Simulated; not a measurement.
Timings for CH5BSSi: LDA, CCSD(T) and more

CH5BSSi has 9 atoms, and is taken here as neutral and with spin multiplicity 1. A run at the CCSD(T)/def2-TZVPP level (216 basis functions) needed 82 s, on 2 threads of an Arm Neoverse V1.

Neighbour distances include: C–S 1.63 Å, B–S 2.10 Å, Si–C 1.87 Å, B–C 1.54 Å. Single points, run with an electronic-structure code. Each run used 2 threads of an Arm Neoverse V1.

Method     Basis                       Energy (hartree)  Correlation energy (hartree)  HOMO–LUMO gap (eV)  Dipole (D)  Wall time  Notes
LDA        def2-TZVPP (216 functions)  −750.43079        –                             2.24                –           1.6 s
BLYP-D4    def2-TZVPP (216 functions)  −753.61930        –                             2.28                –           2.7 s
B97M-V     def2-TZVPP (216 functions)  −753.47821        –                             2.64                –           13 s
r²SCAN-D4  def2-TZVPP (216 functions)  −753.54558        –                             2.54                2.05        7.0 s      also forces
HSE06-D4   def2-TZVPP (216 functions)  −753.27735        –                             3.50                –           4.5 s
PBE0-D4    def2-TZVPP (216 functions)  −753.29606        –                             4.28                –           4.0 s
r²SCANh    def2-TZVPP (216 functions)  −753.53676        –                             –                   –           6.5 s
PBE-QIDH   def2-TZVPP (216 functions)  −753.10627        –                             –                   –           8.0 s      12 frozen orbitals
MP2        def2-QZVPP (404 functions)  −752.54473        −0.60439                      –                   –           28 s       12 frozen orbitals
RPA@PBE    def2-TZVPP (216 functions)  −752.86910        −1.00774                      –                   –           7.0 s      12 frozen orbitals
CCSD(T)    def2-TZVPP (216 functions)  −752.56088        −0.64367                      –                   –           82 s       12 frozen orbitals

On like hardware and at like settings, PBE-QIDH/def2-TZVPP took about 4.9 times as long as LDA/def2-TZVPP, RPA@PBE/def2-TZVPP about 4.2 times and CCSD(T)/def2-TZVPP about 50 times. No ratio to LDA/def2-TZVPP is drawn for r²SCAN-D4/def2-TZVPP or MP2/def2-QZVPP, since the runs differ in settings.

The CCSD(T)/def2-TZVPP run was launched with:
    dft run in.yaml --threads 2 --pin off --events-out ev --progress --plain --max-ram 4352MiB

Each time is the wall time of a single run on a shared host, where other jobs can slow it. The program was a development build of December 2026, and later builds may differ in speed. Unless noted, its times include a search for a lower state from other starts. Results belong to these settings; their convergence is not shown here.
